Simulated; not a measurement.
# C6H2O6W at 3 levels of theory: results, times and hardware

C6H2O6W has 15 atoms, and is taken here with a charge of −1 and with spin multiplicity 2. A run at the PBE0-D4/def2-TZVP level (424 basis functions) finished in 41 s, on 4 threads of an Arm Neoverse V2.

Neighbour distances: W–C 2.06 to 2.10 Å, C–O 1.14 to 1.32 Å, O–H 0.97 Å, C–H 1.11 Å. Single points, run with an electronic-structure code. Settings: def2-TZVP (424 functions); unrestricted; no search from other starts; core potential. Each one ran with 4 threads of an Arm Neoverse V2.

| Method | Energy (hartree) | Wall time | Notes |
| --- | --- | --- | --- |
| PBE-D4 | −748.04449 | 20 s | started from an earlier run |
| r²SCAN-D4 | −748.40905 | 39 s | started from an earlier run |
| PBE0-D4 | −747.94279 | 41 s |  |

No ratio to PBE-D4 is drawn for r²SCAN-D4 or PBE0-D4, because of different settings or a start from an earlier run. The highest filled level lies above zero in at least one run, where the extra charge is then held only by the finite basis.

The PBE0-D4 run was launched with `dft run in.yaml --threads 4 --pin off --events-out ev --progress --plain --max-ram 6963MiB`.

Times are wall-clock times, each measured once on a host shared with other jobs, which makes it rough. The times of the program are those of a development build of December 2026. Results belong to these settings; their convergence is not shown here.
